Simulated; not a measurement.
# What PBE and CCSD(T) cost for KBi4

KBi4 has 5 atoms, and is taken here with a charge of −1 and with spin multiplicity 1. A run at the CCSD(T)/def2-SVPD level (155 basis functions) finished in 2.4 min, on 4 threads of an Arm Neoverse V2, building on an earlier run.

Neighbour distances: Bi–Bi 2.80 to 3.18 Å, K–Bi 3.46 to 3.76 Å. Single points, run with an electronic-structure code. Settings: no search from other starts; core potential; started from an earlier run. Each one ran with 4 threads of an Arm Neoverse V2.

| Method | Basis | Energy (hartree) | Correlation energy (hartree) | HOMO–LUMO gap (eV) | Wall time | Notes |
| --- | --- | --- | --- | --- | --- | --- |
| PBE-D4 | def2-TZVPD (260 functions) | −1458.61169 | – | 0.17 | 7.5 s | also forces |
| r²SCAN-D4 | def2-TZVPD (260 functions) | −1459.06139 | – | 0.25 | 15 s |  |
| HF | def2-TZVPD (260 functions) | −1453.56097 | – | 4.79 | 9.5 s |  |
| PBE0-D4 | def2-TZVPD (260 functions) | −1458.54028 | – | 1.30 | 18 s |  |
| r²SCANh-D4 | def2-TZVPD (260 functions) | −1458.96772 | – | 0.68 | 18 s |  |
| ωB97M-V | def2-TZVPD (260 functions) | −1458.37194 | – | 4.34 | 54 s |  |
| MP2 | def2-TZVPD (260 functions) | −1455.49259 | −1.93156 | – | 25 s | 21 frozen orbitals |
| CCSD(T) | def2-SVPD (155 functions) | −1454.06406 | −0.60028 | – | 2.4 min | 21 frozen orbitals |

No ratio to PBE-D4/def2-TZVPD is drawn for the higher levels, since the runs differ in settings.

The CCSD(T)/def2-SVPD run was launched with `dft run in.yaml --threads 4 --pin off --events-out ev --progress --plain --max-ram 4787MiB`.

Each time is the wall time of a single run on a shared host, where other jobs can slow it. The program was a development build of December 2026, and later builds may differ in speed. The results hold for the settings shown, and need not be converged.
